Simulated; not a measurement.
What PBE and CCSD(T) cost for B8H5

B8H5 has 13 atoms, and is taken here with a charge of +1 and with spin multiplicity 1. A run at the CCSD(T)/def2-TZVP level (278 basis functions) needed 12 min, on 4 threads of an Arm Neoverse V2, building on an earlier run.

Neighbour distances: B–B 1.69 to 1.94 Å, B–H 1.20 to 1.21 Å. Single points, computed with an electronic-structure code. Settings: no search from other starts. Each run used 4 threads of an Arm Neoverse V2.

Method        Basis                      Energy (hartree)  Correlation energy (hartree)  HOMO–LUMO gap (eV)  Wall time  Notes
LDA           def2-TZVP (278 functions)  −199.25520        –                             2.60                1.6 s      started from an earlier run
PBE-D4        def2-TZVP (278 functions)  −201.18653        –                             2.66                2.6 s      started from an earlier run
r²SCAN-D4     def2-TZVP (278 functions)  −201.37114        –                             2.96                6.5 s      started from an earlier run; also forces
HF            6-31G (82 functions)       −199.80537        –                             9.70                0.40 s
B3LYP-D4      6-31G (82 functions)       −201.37036        –                             4.06                1.1 s
CAM-B3LYP-D4  def2-TZVP (278 functions)  −201.30775        –                             6.74                4.4 s      started from an earlier run
PBE0-D4       def2-TZVP (278 functions)  −201.22619        –                             4.46                4.4 s      started from an earlier run
RPA@PBE       def2-TZVP (278 functions)  −201.31151        −1.37850                      –                   7.5 s      8 frozen orbitals; started from an earlier run
CCSD(T)       def2-TZVP (278 functions)  −200.90996        −0.91608                      –                   12 min     8 frozen orbitals; started from an earlier run

No ratio to PBE-D4/def2-TZVP is drawn for the higher levels, because of different settings or a start from an earlier run.

The CCSD(T)/def2-TZVP run was launched with:
    dft run in.yaml --threads 4 --pin off --events-out ev --progress --plain --max-ram 4787MiB

Times are wall-clock times, each measured once on a shared host, where other jobs can slow it. The times of the program are those of a development build of December 2026. The results hold for the settings shown, and need not be converged.
